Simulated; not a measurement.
# What PBE and RPA@PBE cost for Al9P10H26

Al9P10H26 has 45 atoms, and is taken here with a charge of +1 and with spin multiplicity 1. A run at the RPA@PBE/def2-SVP level (472 basis functions) needed 9.5 s, on one NVIDIA H100 GPU and 2 threads of an AMD EPYC 7R13 (Zen 3), building on an earlier run.

Neighbour distances: Al–P 2.35 to 2.50 Å, P–H 1.43 Å, Al–H 1.59 to 1.62 Å. Single points, computed with an electronic-structure code. Settings: no search from other starts. Hardware for each run: one NVIDIA H100 GPU and 2 threads of an AMD EPYC 7R13 (Zen 3).

| Method | Basis | Energy (hartree) | Correlation energy (hartree) | HOMO–LUMO gap (eV) | Wall time | Notes |
| --- | --- | --- | --- | --- | --- | --- |
| LDA | def2-TZVP (859 functions) | −5589.26073 | – | 3.64 | 9.0 s | density fitting; started from an earlier run |
| PBE-D4 | def2-TZVP (859 functions) | −5608.72602 | – | 3.73 | 8.0 s | density fitting; started from an earlier run |
| r²SCAN-D4 | def2-TZVP (859 functions) | −5611.03186 | – | 4.10 | 15 s | density fitting; started from an earlier run; also forces |
| HF | 6-31G (299 functions) | −5599.20446 | – | 11.32 | 4.4 s |  |
| B3LYP-D4 | 6-31G (299 functions) | −5611.10783 | – | 5.78 | 6.5 s |  |
| PBE0-D4 | def2-TZVP (859 functions) | −5609.26455 | – | 5.48 | 13 s | density fitting; started from an earlier run; also forces |
| r²SCANh-D4 | def2-TZVP (859 functions) | −5611.00226 | – | 4.74 | 14 s | density fitting; started from an earlier run |
| MP2 | def2-SVP (472 functions) | −5600.16570 | −1.82981 | – | 4.7 s | 95 frozen orbitals; started from an earlier run |
| RPA@PBE | def2-SVP (472 functions) | −5601.55775 | −3.42847 | – | 9.5 s | 95 frozen orbitals; started from an earlier run |

No ratio to PBE-D4/def2-TZVP is drawn for the higher levels, because of different settings or a start from an earlier run.

Another geometry was used too. Neighbour distances: Al–P 2.64 to 2.80 Å, P–H 1.60 to 1.61 Å, Al–H 1.78 to 1.82 Å. The geometry need not be a minimum. Single point with forces, computed with an electronic-structure code. Settings: cc-pVDZ (472 functions); density fitting. B2PLYP (95 frozen orbitals) took 15 s on one NVIDIA H100 GPU and 2 threads of an AMD EPYC 7R13 (Zen 3). Result: energy −5608.37583 hartree.

The RPA@PBE/def2-SVP run was launched with `dft run in.yaml --threads 2 --pin off --events-out ev --progress --plain --max-ram 32768MiB --backend cuda --devices 0, --max-vram 18GiB`.

Each time is the wall time of a single run on a host shared with other jobs, which makes it rough. Other jobs may have used the GPU too. The times of the program are those of a development build of December 2026. Unless noted, its times include a search for a lower state from other starts. Results belong to these settings; their convergence is not shown here.
